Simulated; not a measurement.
Sn11H18: results and run times by method

Sn11H18 has 29 atoms, and is taken here with a charge of −1 and with spin multiplicity 2. A run at the B3LYP-D4/def2-TZVP level (658 basis functions) finished in 13 s, on one NVIDIA H100 GPU and 2 threads of an AMD EPYC 7R13 (Zen 3), building on an earlier run.

Neighbour distances: Sn–Sn 2.81 to 2.83 Å, Sn–H 1.74 Å. Single points, run with an electronic-structure code. Settings: def2-TZVP (658 functions); unrestricted; no search from other starts; density fitting; core potential. Hardware for each run: one NVIDIA H100 GPU and 2 threads of an AMD EPYC 7R13 (Zen 3).

Method    Energy (hartree)  Wall time  Notes
PBE-D4    −2368.33854       8.0 s      started from an earlier run
B3LYP-D4  −2369.24675       13 s       started from an earlier run
PBE0-D4   −2368.45445       18 s

No ratio to PBE-D4 is drawn for B3LYP-D4 or PBE0-D4, because of different settings or a start from an earlier run. The highest filled level lies above zero in at least one run, where the extra charge is then held only by the finite basis.

The B3LYP-D4 run was launched with:
    dft run in.yaml --threads 2 --pin off --events-out ev --progress --plain --max-ram 32768MiB --backend cuda --devices 0, --max-vram 18GiB

Each time is the wall time of a single run on a shared host, where other jobs can slow it. Other jobs may have used the GPU too. The program was a development build of December 2026, and later builds may differ in speed. The results hold for the settings shown, and need not be converged.
